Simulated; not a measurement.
# Timings for InGa3P4: PBE, HSE06 and more

The system is a crystal of composition InGa3P4. A run at the HSE06 level (8 atoms, 4×4×4 k mesh) took 83 s, on 4 threads of an AMD EPYC 9R45 (Zen 5). Every run below took under five minutes.

Cell: 8 atoms, space group I-42m, edges of 6.809 Å, angles of 131.7°, 131.7° and 70.6°, 21.52 Å³ per atom. Single points with forces, stress and bands on a path, computed with an electronic-structure code. Settings: no spin polarisation. Each run used 4 threads of an AMD EPYC 9R45 (Zen 5).
- PBE (plane waves to 420 eV with PAW; 6×6×6 mesh; also fields on a grid): 5.1 s; gap 1.35 eV, pressure 2.2 GPa, largest force 0.012 eV/Å
- r²SCAN (plane waves to 500 eV with PAW; 6×6×6 mesh): 5.8 s; gap 1.78 eV, pressure 0.0 GPa, largest force 0.000 eV/Å
- HSE06 (plane waves to 420 eV with PAW; 4×4×4 mesh): 83 s; gap 2.22 eV, pressure 0.4 GPa, largest force 0.063 eV/Å
- PBE0 (plane waves to 420 eV with PAW; 4×4×4 mesh; also fields on a grid): 81 s; gap 2.85 eV, pressure 0.1 GPa, largest force 0.066 eV/Å

No ratio to PBE is drawn for r²SCAN, HSE06 or PBE0, since the runs differ in settings.

Starting cell: 8 atoms, space group I-42m, edges of 6.875 Å, angles of 131.7°, 131.7° and 70.6°, 22.16 Å³ per atom. Relaxation of cell and atoms, run with an electronic-structure code. Settings: plane waves to 500 eV with PAW; a 6×6×6 k mesh; no spin polarisation. r²SCAN took 19 s on 4 threads of an AMD EPYC 9R45 (Zen 5). Result: relaxed volume 21.52 Å³/atom, gap 1.78 eV.

The HSE06 run was launched with `dft run input.yaml --threads 4 --pin off --max-ram 6451MiB --backend cpu --events-out ev --progress --plain --runs-dir out`.

Times are wall-clock times, each measured once on a host shared with other jobs, which makes it rough. The times of the program are those of a development build of December 2026. Gaps are read on the k mesh, which can miss the band edges. The results hold for the settings shown, and need not be converged.
